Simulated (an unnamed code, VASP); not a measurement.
# Cd16S16 at 2 levels of theory: results, times and hardware

The system is a slab of composition Cd16S16. A run at the HSE06 level (32 atoms, 3×4×1 k mesh) needed 68 s in the unnamed code, on one NVIDIA GB300 GPU and 8 threads of an Arm Neoverse V2.

Cell: 32 atoms, edges of 6.711, 4.124 and 39.188 Å, angles of 90°. Single point with forces, populations and analysis of states, run with the unnamed code. Settings: plane waves to 420 eV with PAW; a 3×4×1 k mesh; no spin polarisation. HSE06 took 68 s on one NVIDIA GB300 GPU and 8 threads of an Arm Neoverse V2. Result: gap 2.22 eV, largest force 0.149 eV/Å.

The cell is the same as above. Single point with forces and stress, computed with VASP 6.6.1. Settings: plane waves to 520 eV with PAW (Cd, S); a 4×6×1 k mesh; no spin polarisation; PBEsol on one NVIDIA H100 GPU and 1 MPI rank on an AMD EPYC 7R13 (Zen 3). Result: gap 1.17 eV, largest force 0.062 eV/Å.

The HSE06 run was launched with `dft run in.yaml --threads 8 --pin off --max-ram 118750MiB --runs-dir r --events-out ev --progress --plain --backend cuda --devices 0,`.

Times are wall-clock times, each measured once on a shared host, where other jobs can slow it. Other jobs may have used the GPU too. The times of the unnamed code are those of a development build of December 2026. Gaps lie between the cell's highest filled and lowest empty level on the k mesh. Results belong to these settings; their convergence is not shown here.
